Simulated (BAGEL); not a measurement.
# SiP2H6: results and run times by method

SiP2H6 (SMILES P[SiH2]P) has 9 atoms, and is taken here as neutral and with spin multiplicity 1. A run at the B3LYP/cc-pVDZ level (84 basis functions) finished in 7.2 s in BAGEL, on 1 thread of an Arm Neoverse V2. Every run below took under ten seconds.

Neighbour distances: Si–P 2.24 Å, P–H 1.38 Å, Si–H 1.47 Å. Single points, run with BAGEL 1.2.2. Settings: cc-pVDZ (84 functions); density fitting with qzvpp-jkfit. Each one ran with 1 thread of an Arm Neoverse V2.

| Method | Energy (hartree) | HOMO–LUMO gap (eV) | Dipole (D) | Wall time |
| --- | --- | --- | --- | --- |
| HF | −973.89879 | 13.81 | 1.61 | 1.4 s |
| B3LYP | −975.85364 | 7.55 | 1.41 | 7.2 s |
| PBE0 | −975.41201 | 7.94 | 1.59 | 7.2 s |

No ratio to HF is drawn for B3LYP or PBE0, because of a very short run.

The B3LYP run was launched with `BAGEL_NUM_THREADS=1 BAGEL input.json > input.out`.

Each time is the wall time of a single run on a shared host, where other jobs can slow it. The results hold for the settings shown, and need not be converged.
